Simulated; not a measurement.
# C4H6FGa at 2 levels of theory: results, times and hardware

C4H6FGa (SMILES [CH][C][CH]1[F+][GaH-]1[CH3]) has 12 atoms, and is taken here as neutral and with spin multiplicity 1. A run at the r²SCAN-D4/def2-SVP level (132 basis functions) needed 2.6 s, on 2 threads of an Intel Xeon Platinum 8259CL (Cascade Lake). Every run below took under ten seconds.

Neighbour distances include: Ga–F 2.17 Å, Ga–C 2.02 to 2.05 Å, C–F 1.52 Å, C–C 1.20 to 1.42 Å. Single points, run with an electronic-structure code. Each run used 2 threads of an Intel Xeon Platinum 8259CL (Cascade Lake).

| Method | Basis | Energy (hartree) | HOMO–LUMO gap (eV) | Wall time | Notes |
| --- | --- | --- | --- | --- | --- |
| r²SCAN-D4 | def2-SVP (132 functions) | −2180.04044 | 4.62 | 2.6 s | no search from other starts |
| HF | STO-3G (49 functions) | −2151.90813 | – | 0.58 s |  |

No ratio is drawn from the two times, since the runs differ in settings.

The r²SCAN-D4/def2-SVP run was launched with `dft run input.yaml --threads 2 --pin off --max-ram 5220MiB --events-out events.jsonl --progress --plain --runs-dir runs`.

Times are wall-clock times, each measured once on a host shared with other jobs, which makes it rough. The times of the program are those of a development build of December 2026. Unless noted, its times include a search for a lower state from other starts. The results hold for the settings shown, and need not be converged.
